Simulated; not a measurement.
The cost of calculations on B2N2H4Cl2F2

B2N2H4Cl2F2 (SMILES [NH3+][B-](F)(Cl)[NH+]=[B-](F)Cl) has 12 atoms, and is taken here as neutral and with spin multiplicity 1. A run at the r²SCAN-D4/def2-SVP level (140 basis functions) took 2.9 s, on 2 threads of an Intel Xeon Platinum 8375C (Ice Lake). Every run below took under ten seconds.

Neighbour distances: B–Cl 1.72 to 1.83 Å, B–F 1.35 to 1.37 Å, B–N 1.38 to 1.65 Å, N–H 1.01 to 1.02 Å. Single points, computed with an electronic-structure code. Each one ran with 2 threads of an Intel Xeon Platinum 8375C (Ice Lake).

Method     Basis                     Energy (hartree)  HOMO–LUMO gap (eV)  Wall time  Notes
r²SCAN-D4  def2-SVP (140 functions)  −1281.23779       7.17                2.9 s      no search from other starts
HF         STO-3G (52 functions)     −1264.11806       –                   0.53 s

No ratio is drawn from the two times, since the runs differ in settings.

The r²SCAN-D4/def2-SVP run was launched with:
    dft run input.yaml --threads 2 --pin off --max-ram 6090MiB --events-out events.jsonl --progress --plain --runs-dir runs

Times are wall-clock times, each measured once on a host shared with other jobs, which makes it rough. The program was a development build of December 2026, and later builds may differ in speed. Unless noted, its times include a search for a lower state from other starts. Results belong to these settings; their convergence is not shown here.
